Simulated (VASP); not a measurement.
# How long does r²SCAN take for Pd5?

The system is a slab of composition Pd5. A run at the r²SCAN level (5 atoms, 13×9×1 k mesh) took 13 min in VASP, with 1 MPI rank on an AMD EPYC (Zen 5).

Starting cell: 5 atoms, edges of 2.790, 2.790 and 25.111 Å, angles of 90°, 90° and 120°. Relaxation of the atoms, run with VASP 6.6.1. Settings: plane waves to 450 eV with PAW (Pd); a 17×17×1 k mesh; no spin polarisation. PBE took 13 min with 1 MPI rank on an Intel Xeon. Result: no gap.

Another structure of this composition: 5 atoms, edges of 2.764, 3.909 and 21.528 Å, angles of 90°. Single point with forces, stress and fields on a grid, computed with VASP 6.6.1. Settings: plane waves to 440 eV with PAW (Pd); a 13×9×1 k mesh; no spin polarisation. r²SCAN took 13 min with 1 MPI rank on an AMD EPYC (Zen 5). Result: no gap, largest force 0.022 eV/Å.

The time of r²SCAN includes a first step with PBE, which took 3.8 min.

Each step of the r²SCAN run was launched with `mpirun -np 1 vasp_std > vasp.out`.

Each time is the wall time of a single run on a host shared with other jobs, which makes it rough. Results belong to these settings; their convergence is not shown here.
